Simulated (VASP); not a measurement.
Na: results and run times by method

The system is a crystal of composition Na. A relaxation of cell and atoms at the r²SCAN level (1 atom, 18×18×16 k mesh) needed 33 min in VASP, with 1 MPI rank on an Intel Xeon.

Starting cell: 1 atom, space group P6/mmm, edges of 3.593, 3.593 and 3.357 Å, angles of 90°, 90° and 120°, 37.54 Å³ per atom. Relaxations of cell and atoms, computed with VASP 6.6.1. Settings: plane waves to 600 eV with PAW (Na_pv); an 18×18×16 k mesh; no spin polarisation.

Method  Relaxed volume (Å³/atom)  Gap (eV)  Wall time  Hardware
PBE     38.15                     none      3.2 min    1 MPI rank, virtual AMD Turin
r²SCAN  38.95                     none      33 min     1 MPI rank, Intel Xeon

No ratio is drawn from the two times, since the runs differ in hardware and settings. The cell relaxes to 38.95 Å³ per atom with r²SCAN, against 38.15 with PBE. The time of r²SCAN includes a first step with PBE, which took 29 s. A busy host probably lengthened the run of PBE.

Each step of the r²SCAN run was launched with:
    mpirun -np 1 vasp_std > vasp.out

Times are wall-clock times, each measured once on a shared host, where other jobs can slow it. The results hold for the settings shown, and need not be converged.
